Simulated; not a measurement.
How long does HSE06 take for K3NaP2O6F2?

The system is a crystal of composition K3NaP2O6F2. A run at the HSE06 level (14 atoms, 6×6×2 k mesh) took 2.1 min, on 4 threads of an AMD EPYC 9R45 (Zen 5). Every run below took under five minutes.

Cell: 14 atoms, space group P-3m1, edges of 5.730, 5.730 and 7.350 Å, angles of 90°, 90° and 120°, 14.93 Å³ per atom. Single points with forces, stress, DOS, Bader charges, populations and fields on a grid, run with an electronic-structure code. Settings: no spin polarisation. Each run used 4 threads of an AMD EPYC 9R45 (Zen 5).

Method  Basis                         k mesh  Gap (eV)  Pressure (GPa)  Largest force (eV/Å)  Wall time  Notes
r²SCAN  PAW (an earlier set), 500 eV  6×6×4   5.43      0.0             0.001                 24 s       also bands on a path
HSE06   PAW (an earlier set), 420 eV  6×6×2   6.51      0.3             0.300                 2.1 min    also bands on a path
PBE0    PAW (an earlier set), 420 eV  6×6×2   7.27      0.2             0.310                 49 s

No ratio to r²SCAN is drawn for HSE06 or PBE0, since the runs differ in settings.

Starting cell: 14 atoms, space group P-3m1, edges of 5.761, 5.761 and 7.374 Å, angles of 90°, 90° and 120°, 15.14 Å³ per atom. Relaxation of cell and atoms, run with an electronic-structure code. Settings: plane waves to 500 eV with PAW (an earlier set); a 6×6×4 k mesh; no spin polarisation. r²SCAN took 28 s on 4 threads of an AMD EPYC 9R45 (Zen 5). Result: relaxed volume 14.93 Å³/atom, gap 5.43 eV.

The HSE06 run was launched with:
    dft run input.yaml --threads 4 --pin off --max-ram 10240MiB --backend cpu --events-out ev --progress --plain --runs-dir out

Times are wall-clock times, each measured once on a host shared with other jobs, which makes it rough. The times of the program are those of a development build of December 2026. Gaps are read on the k mesh, which can miss the band edges. Results belong to these settings; their convergence is not shown here.
